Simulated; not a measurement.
# Timings for Zn8H22O8: PBE, PBE0 and more

Zn8H22O8 has 38 atoms, and is taken here with a charge of +1 and with spin multiplicity 2. A run at the PBE0-D4/def2-TZVP level (764 basis functions) needed 29 s, on one NVIDIA H100 GPU and 2 threads of an AMD EPYC 7R13 (Zen 3).

Neighbour distances: Zn–Zn 2.63 to 2.68 Å, Zn–O 2.01 to 2.32 Å, Zn–H 1.56 to 1.74 Å, O–H 0.97 to 1.04 Å. Single points, run with an electronic-structure code. Settings: def2-TZVP (764 functions); unrestricted; no search from other starts; density fitting. Each run used one NVIDIA H100 GPU and 2 threads of an AMD EPYC 7R13 (Zen 3).

| Method | Energy (hartree) | Wall time | Notes |
| --- | --- | --- | --- |
| PBE-D4 | −14847.62281 | 21 s | started from an earlier run |
| PBE0-D4 | −14847.75608 | 29 s |  |
| r²SCAN0-D4 | −14849.60703 | 26 s | started from an earlier run |

No ratio to PBE-D4 is drawn for PBE0-D4 or r²SCAN0-D4, because of different settings or a start from an earlier run.

The PBE0-D4 run was launched with `dft run in.yaml --threads 2 --pin off --events-out ev --progress --plain --max-ram 32768MiB --backend cuda --devices 0, --max-vram 18GiB`.

Times are wall-clock times, each measured once on a host shared with other jobs, which makes it rough. Other jobs may have used the GPU too. The program was a development build of December 2026, and later builds may differ in speed. Results belong to these settings; their convergence is not shown here.
